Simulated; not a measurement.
# The cost of calculations on CH7BO2Si

CH7BO2Si (SMILES CBO[SiH2]O) has 12 atoms, and is taken here as neutral and with spin multiplicity 1. A run at the r²SCAN-D4/def2-SVP level (109 basis functions) took 1.7 s, on 2 threads of an Arm Neoverse V1. Every run below took under ten seconds.

Neighbour distances include: Si–O 1.62 Å, B–O 1.32 Å, B–C 1.59 Å, Si–H 1.45 to 1.46 Å. Single points, run with an electronic-structure code. Hardware for each run: 2 threads of an Arm Neoverse V1.
- r²SCAN-D4 (def2-SVP, 109 functions; no search from other starts): 1.7 s; energy −506.82743 hartree
- HF (STO-3G, 36 functions): 0.16 s; energy −499.24253 hartree

No cost ratio is given, since the runs differ in settings.

The r²SCAN-D4/def2-SVP run was launched with `dft run input.yaml --threads 2 --pin off --max-ram 4350MiB --events-out events.jsonl --progress --plain --runs-dir runs`.

Times are wall-clock times, each measured once on a host shared with other jobs, which makes it rough. The times of the program are those of a development build of December 2026. Unless noted, its times include a search for a lower state from other starts. Results belong to these settings; their convergence is not shown here.
